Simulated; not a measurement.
# Timings for O3: PBE, CCSD(T) and more

O3 has 3 atoms, and is taken here as neutral and with spin multiplicity 5, which need not be its ground state. A run at the CCSD(T)/def2-TZVPP level (93 basis functions) took 3.7 s, on 2 threads of an Intel Xeon 6975P-C (Granite Rapids), building on an earlier run. Every run below took under ten seconds.

Neighbour distances: O–O 1.51 Å. Single points, run with an electronic-structure code. Settings: unrestricted; no search from other starts; started from an earlier run. Each one ran with 2 threads of an Intel Xeon 6975P-C (Granite Rapids).

| Method | Basis | Energy (hartree) | Correlation energy (hartree) | Wall time | Notes |
| --- | --- | --- | --- | --- | --- |
| PBE-D4 | def2-TZVP (93 functions) | −225.18764 | – | 1.6 s |  |
| revPBE-D4 | def2-TZVP (93 functions) | −225.35395 | – | 1.7 s |  |
| B97M-V | def2-TZVP (93 functions) | −225.32016 | – | 3.4 s |  |
| r²SCAN-D4 | def2-TZVP (93 functions) | −225.29942 | – | 1.8 s |  |
| HF | def2-TZVP (93 functions) | −224.36294 | – | 0.75 s |  |
| BHLYP-D4 | def2-TZVP (93 functions) | −225.26890 | – | 2.9 s |  |
| HSE06-D4 | def2-TZVP (93 functions) | −225.14057 | – | 2.5 s |  |
| ωB97M-V | def2-TZVP (93 functions) | −225.31431 | – | 8.5 s |  |
| PBE-QIDH | def2-TZVP (93 functions) | −225.08277 | – | 3.1 s | 3 frozen orbitals |
| MP2 | def2-TZVP (93 functions) | −224.90262 | −0.53967 | 0.50 s | 3 frozen orbitals |
| RPA@PBE | def2-TZVP (93 functions) | −225.29064 | −1.05673 | 1.2 s | 3 frozen orbitals |
| CCSD(T) | def2-TZVPP (93 functions) | −225.00360 | −0.64065 | 3.7 s | 3 frozen orbitals |

No ratio to PBE-D4/def2-TZVP is drawn for the higher levels, because of different settings or a start from an earlier run. ⟨S²⟩ of the unrestricted determinant reaches 6.22, against 6.00 for a pure spin state. The T1 diagnostic reaches 0.066, so coupled cluster is less dependable here than usual.

The CCSD(T)/def2-TZVPP run was launched with `dft run in.yaml --threads 2 --pin off --events-out ev --progress --plain --max-ram 4352MiB`.

Times are wall-clock times, each measured once on a host shared with other jobs, which makes it rough. The times of the program are those of a development build of December 2026. Results belong to these settings; their convergence is not shown here.
